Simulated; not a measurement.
# What PBEsol and HSE06 cost for Ga15BAs16

The system is a periodic cell of composition Ga15BAs16. A run at the HSE06 level (64 atoms, 1×1×1 k mesh) needed 48 s, on one NVIDIA GB300 GPU and 8 threads of an Arm Neoverse V2. Every run below took under a minute.

Cell: 64 atoms, edges of 11.206 Å, angles of 90°, 21.98 Å³ per atom. Single point with forces, populations and analysis of states, computed with an electronic-structure code. Settings: plane waves to 420 eV with PAW; a 1×1×1 k mesh; no spin polarisation. HSE06 took 48 s on one NVIDIA GB300 GPU and 8 threads of an Arm Neoverse V2. Result: gap 1.41 eV, largest force 0.175 eV/Å.

Starting cell: 64 atoms, edges of 11.213 Å, angles of 90°, 22.03 Å³ per atom. Relaxation of the atoms and part of the cell, run with an electronic-structure code. Further output: populations. Settings: plane waves to 420 eV with PAW; a 1×1×1 shifted k mesh; no spin polarisation; symmetry off. PBEsol took 13 s on one NVIDIA GB300 GPU and 8 threads of an Arm Neoverse V2. Result: relaxed volume 21.98 Å³/atom, gap 1.23 eV.

The HSE06 run was launched with `dft run in.yaml --threads 8 --pin off --max-ram 76000MiB --runs-dir r --events-out ev --progress --plain --backend cuda --devices 0,`.

Each time is the wall time of a single run on a shared host, where other jobs can slow it. Other jobs may have used the GPU too. The times of the program are those of a development build of December 2026. Gaps are read on the k mesh, which can miss the band edges. Results belong to these settings; their convergence is not shown here.
